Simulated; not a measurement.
# C2H5B at 4 levels of theory: results, times and hardware

C2H5B (SMILES [CH2][B+]C) has 8 atoms, and is taken here with a charge of +1 and with spin multiplicity 2. A run at the CCSD(T)/def2-SVP level (67 basis functions) finished in 10 s, on 1 thread of an Intel Xeon at 2.5 GHz (Skylake/Cascade Lake). Every run below took under a minute.

Neighbour distances: B–C 1.47 to 1.48 Å, C–H 1.10 to 1.11 Å. Single points, computed with an electronic-structure code. Settings: unrestricted. Hardware for each run: 1 thread of an Intel Xeon at 2.5 GHz (Skylake/Cascade Lake).
- PBE0 (def2-TZVPD, 156 functions; also forces): 13 s; energy −103.61179 hartree
- MP2 (def2-TZVPP, 163 functions; 3 frozen orbitals): 7.2 s; energy −103.44185 hartree, correlation energy −0.37913 hartree
- CCSD(T) (def2-SVP, 67 functions; 3 frozen orbitals): 10 s; energy −103.31028 hartree, correlation energy −0.36321 hartree

No ratio to PBE0/def2-TZVPD is drawn for MP2/def2-TZVPP or CCSD(T)/def2-SVP, since the runs differ in settings.

Another geometry was used too. Neighbour distances: B–C 1.44 to 1.48 Å, C–H 1.09 to 1.10 Å. Single point, run with an electronic-structure code. Settings: def2-SVP (67 functions); unrestricted; no search from other starts. r²SCAN-D4 took 4.8 s on 1 thread of an Intel Xeon at 2.5 GHz (Skylake/Cascade Lake). Result: energy −103.56590 hartree.

The CCSD(T)/def2-SVP run was launched with `dft run input.yaml --threads 1 --pin off --max-ram 2610MiB --events-out events.jsonl --progress --plain --runs-dir runs`.

Times are wall-clock times, each measured once on a host shared with other jobs, which makes it rough. The program was a development build of December 2026, and later builds may differ in speed. Unless noted, its times include a search for a lower state from other starts. The results hold for the settings shown, and need not be converged.
